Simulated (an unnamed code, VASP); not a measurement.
# HgCd: results and run times by method

The system is a crystal of composition HgCd. A relaxation of cell and atoms at the r²SCAN level (2 atoms, 6×6×6 k mesh) took 19 s in the unnamed code, on 1 thread of an Arm Neoverse V2.

Starting cell: 2 atoms, space group Pm-3m, edges of 3.320 Å, angles of 90°, 18.30 Å³ per atom. Relaxation of cell and atoms, computed with the unnamed code. Settings: plane waves to 500 eV with PAW; a 6×6×6 k mesh; no spin polarisation. r²SCAN took 19 s on 1 thread of an Arm Neoverse V2. Result: relaxed volume 23.04 Å³/atom, no gap.

Starting cell: 2 atoms, space group Pm-3m, edges of 3.490 Å, angles of 90°, 21.26 Å³ per atom. Relaxation of cell and atoms, run with VASP 6.6.1. Settings: plane waves to 500 eV with PAW (Cd, Hg); a 12×12×12 k mesh; no spin polarisation; PBEsol, with 1 MPI rank on an AMD EPYC 7R13 (Zen 3). Result: relaxed volume 22.08 Å³/atom, no gap.

A busy host probably lengthened the run of PBEsol.

The r²SCAN run was launched with `dft run input.yaml --threads 1 --pin off --max-ram 2560MiB --backend cpu --events-out ev --progress --plain --runs-dir out`.

Each time is the wall time of a single run on a host shared with other jobs, which makes it rough. The times of the unnamed code are those of a development build of December 2026. The results hold for the settings shown, and need not be converged.
